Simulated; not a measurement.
What PBE and PBE0 cost for C3H12NO3SiTa

C3H12NO3SiTa has 21 atoms, and is taken here with a charge of −1 and with spin multiplicity 2. A run at the PBE0-D4/def2-TZVP level (366 basis functions) needed 57 s, on 4 threads of an Arm Neoverse V1.

Neighbour distances include: Ta–O 1.91 Å, Ta–N 1.78 Å, Si–N 1.74 Å, Si–C 1.88 Å. Single points, run with an electronic-structure code. Settings: def2-TZVP (366 functions); unrestricted; no search from other starts; core potential. Each one ran with 4 threads of an Arm Neoverse V1.

Method     Energy (hartree)  Wall time  Notes
PBE-D4     −748.35718        17 s       started from an earlier run
r²SCAN-D4  −748.71979        36 s       started from an earlier run
PBE0-D4    −748.34407        57 s

No ratio to PBE-D4 is drawn for r²SCAN-D4 or PBE0-D4, because of different settings or a start from an earlier run. The highest filled level lies above zero in at least one run, where the extra charge is then held only by the finite basis.

The PBE0-D4 run was launched with:
    dft run in.yaml --threads 4 --pin off --events-out ev --progress --plain --max-ram 6963MiB

Each time is the wall time of a single run on a host shared with other jobs, which makes it rough. The program was a development build of December 2026, and later builds may differ in speed. The results hold for the settings shown, and need not be converged.
